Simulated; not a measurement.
# How long does PBE0 take for C8H7F?

C8H7F (SMILES C=Cc1cccc(F)c1) has 16 atoms, and is taken here as neutral and with spin multiplicity 3, which need not be its ground state. A run at the PBE0/def2-SVPD level (239 basis functions) finished in 25 s, on 2 threads of an Intel Xeon 6975P-C (Granite Rapids). Every run below took under a minute.

Neighbour distances: C–F 1.34 Å, C–C 1.34 to 1.47 Å, C–H 1.09 to 1.10 Å. Single point, computed with an electronic-structure code. Settings: def2-SVPD (239 functions); unrestricted. PBE0 took 25 s on 2 threads of an Intel Xeon 6975P-C (Granite Rapids). Result: energy −408.02388 hartree.

Another geometry was used too. Neighbour distances: C–F 1.35 Å, C–C 1.33 to 1.46 Å, C–H 1.08 Å. Single point, computed with an electronic-structure code. Settings: def2-SVP (161 functions); unrestricted; no search from other starts. r²SCAN-D4 took 6.0 s on 2 threads of an Intel Xeon 6975P-C (Granite Rapids). Result: energy −408.24368 hartree.

The PBE0/def2-SVPD run was launched with `dft run input.yaml --threads 2 --pin off --max-ram 5220MiB --events-out events.jsonl --progress --plain --runs-dir runs`.

Times are wall-clock times, each measured once on a shared host, where other jobs can slow it. The times of the program are those of a development build of December 2026. Unless noted, its times include a search for a lower state from other starts. Results belong to these settings; their convergence is not shown here.
